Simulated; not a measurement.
# ZnPHSeS: results and run times by method

ZnPHSeS has 5 atoms, and is taken here as neutral and with spin multiplicity 1. A run at the r²SCAN-D4/def2-SVP level (104 basis functions) finished in 2.8 s, on 2 threads of an Arm Neoverse V1.

Neighbour distances: P–Se 2.08 Å, Zn–P 2.55 Å, P–S 2.13 Å, S–H 1.33 Å. Single points, run with an electronic-structure code. Each one ran with 2 threads of an Arm Neoverse V1.

| Method | Basis | Energy (hartree) | Wall time | Notes |
| --- | --- | --- | --- | --- |
| r²SCAN-D4 | def2-SVP (104 functions) | −4920.26162 | 2.8 s | no search from other starts |
| HF | STO-3G (55 functions) | −4861.42931 | 5.1 s |  |

No ratio is drawn from the two times, since the runs differ in settings.

The r²SCAN-D4/def2-SVP run was launched with `dft run input.yaml --threads 2 --pin off --max-ram 4350MiB --events-out events.jsonl --progress --plain --runs-dir runs`.

Each time is the wall time of a single run on a host shared with other jobs, which makes it rough. The times of the program are those of a development build of December 2026. Unless noted, its times include a search for a lower state from other starts. Results belong to these settings; their convergence is not shown here.
